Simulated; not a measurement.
# C4H12N2W at 3 levels of theory: results, times and hardware

C4H12N2W has 19 atoms, and is taken here with a charge of +1 and with spin multiplicity 2. A run at the PBE0-D4/def2-TZVP level (298 basis functions) needed 69 s, on 4 threads of an Arm Neoverse V2.

Neighbour distances: W–N 1.77 Å, W–C 2.14 Å, C–N 1.42 Å, C–H 1.11 Å. Single points, computed with an electronic-structure code. Settings: def2-TZVP (298 functions); unrestricted; no search from other starts; core potential. Each run used 4 threads of an Arm Neoverse V2.

| Method | Energy (hartree) | Wall time | Notes |
| --- | --- | --- | --- |
| PBE-D4 | −335.82227 | 9.5 s | started from an earlier run |
| LC-ωPBE | −335.90799 | 33 s | started from an earlier run |
| PBE0-D4 | −335.76804 | 69 s |  |

No ratio to PBE-D4 is drawn for LC-ωPBE or PBE0-D4, because of different settings or a start from an earlier run.

The PBE0-D4 run was launched with `dft run in.yaml --threads 4 --pin off --events-out ev --progress --plain --max-ram 4787MiB`.

Times are wall-clock times, each measured once on a host shared with other jobs, which makes it rough. The program was a development build of December 2026, and later builds may differ in speed. Results belong to these settings; their convergence is not shown here.
